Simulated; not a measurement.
# AlSnSiNH2 at 2 levels of theory: results, times and hardware

AlSnSiNH2 has 6 atoms, and is taken here as neutral and with spin multiplicity 1. A run at the r²SCAN-D4/def2-SVP level (86 basis functions) took 6.9 s, on 1 thread of an AMD EPYC (Zen 3). Every run below took under ten seconds.

Neighbour distances: Al–Sn 2.69 Å, Si–N 1.62 Å, Al–N 1.81 Å. No bond of normal length joins AlSnSiN, H and H, which come within 2.14 Å. Single points, computed with an electronic-structure code. Hardware for each run: 1 thread of an AMD EPYC (Zen 3).

| Method | Basis | Energy (hartree) | HOMO–LUMO gap (eV) | Wall time | Notes |
| --- | --- | --- | --- | --- | --- |
| r²SCAN-D4 | def2-SVP (86 functions) | −801.87558 | 1.79 | 6.9 s | no search from other starts; core potential |
| HF | STO-3G (52 functions) | −6542.57329 | – | 2.5 s |  |

No ratio is drawn from the two times, since the runs differ in settings.

The r²SCAN-D4/def2-SVP run was launched with `dft run input.yaml --threads 1 --pin off --max-ram 2610MiB --events-out events.jsonl --progress --plain --runs-dir runs`.

Times are wall-clock times, each measured once on a shared host, where other jobs can slow it. The program was a development build of December 2026, and later builds may differ in speed. Unless noted, its times include a search for a lower state from other starts. Results belong to these settings; their convergence is not shown here.
